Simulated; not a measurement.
# What PBE and r²SCAN cost for BiS2

The system is a crystal of composition BiS2. A run at the r²SCAN level (12 atoms, 8×8×4 k mesh) needed 2.3 min, on 8 threads of an Arm Neoverse V2. Every run below took under five minutes.

Cell: 12 atoms, space group C2/m, edges of 8.229, 8.229 and 11.879 Å, angles of 125.9°, 125.9° and 28.7°, 25.66 Å³ per atom. Single points, computed with an electronic-structure code. Settings: an 8×8×4 k mesh; no spin polarisation. Hardware for each run: 8 threads of an Arm Neoverse V2.
- PBE (plane waves to 420 eV with PAW; started from an earlier run; also analysis of states): 15 s; gap 1.16 eV
- r²SCAN (plane waves to 500 eV with PAW; also forces, stress, bands on a path, DOS, populations and fields on a grid): 2.3 min; gap 1.42 eV, pressure −1.3 GPa, largest force 0.195 eV/Å

No ratio is drawn from the two times, since the runs differ in settings.

Starting cell: 12 atoms, space group C2/m, edges of 8.127, 8.127 and 11.200 Å, angles of 126.7°, 126.7° and 28.5°, 23.15 Å³ per atom. Relaxation of cell and atoms, computed with an electronic-structure code. Further output: fields on a grid. Settings: plane waves to 500 eV with PAW; a 6×6×4 k mesh; no spin polarisation. r²SCAN+rVV10 took 2.6 min on 4 threads of an Intel Xeon 6975P-C (Granite Rapids). Result: relaxed volume 24.01 Å³/atom, gap 1.37 eV.

The r²SCAN run was launched with `dft run input.yaml --threads 8 --pin off --max-ram 22528MiB --backend cpu --events-out ev --progress --plain --runs-dir out`.

Each time is the wall time of a single run on a host shared with other jobs, which makes it rough. The times of the program are those of a development build of December 2026. Gaps are read on the k mesh, which can miss the band edges. Results belong to these settings; their convergence is not shown here.
